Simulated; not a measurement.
# CHOSe at 6 levels of theory: results, times and hardware

CHOSe has 4 atoms, and is taken here with a charge of +1 and with spin multiplicity 1. A run at the CCSD(T)/def2-TZVPP level (124 basis functions) finished in 6.0 s, on 2 threads of an Arm Neoverse V1. Every run below took under ten seconds.

Neighbour distances: C–Se 1.63 Å, C–O 1.23 Å, O–H 0.98 Å. Single points, computed with an electronic-structure code. Settings: def2-TZVPP (124 functions). Each run used 2 threads of an Arm Neoverse V1.

| Method | Energy (hartree) | Correlation energy (hartree) | HOMO–LUMO gap (eV) | Wall time | Notes |
| --- | --- | --- | --- | --- | --- |
| PBE-D4 | −2514.71324 | – | – | 1.0 s |  |
| r²SCAN-D4 | −2515.11911 | – | – | 2.2 s |  |
| B3LYP-D4 | −2515.22343 | – | – | 1.4 s |  |
| PBE0-D4 | −2514.77624 | – | 6.26 | 1.3 s |  |
| ωB97M-V | −2515.01624 | – | – | 5.0 s |  |
| CCSD(T) | −2513.54254 | −0.67436 | – | 6.0 s | 11 frozen orbitals |

On like hardware and at like settings, r²SCAN-D4 took about 2.2 times as long as PBE-D4, ωB97M-V about 5.0 times and CCSD(T) about 6.0 times.

The CCSD(T) run was launched with `dft run in.yaml --threads 2 --pin off --events-out ev --progress --plain --max-ram 4352MiB`.

Each time is the wall time of a single run on a host shared with other jobs, which makes it rough. The program was a development build of December 2026, and later builds may differ in speed. Unless noted, its times include a search for a lower state from other starts. The results hold for the settings shown, and need not be converged.
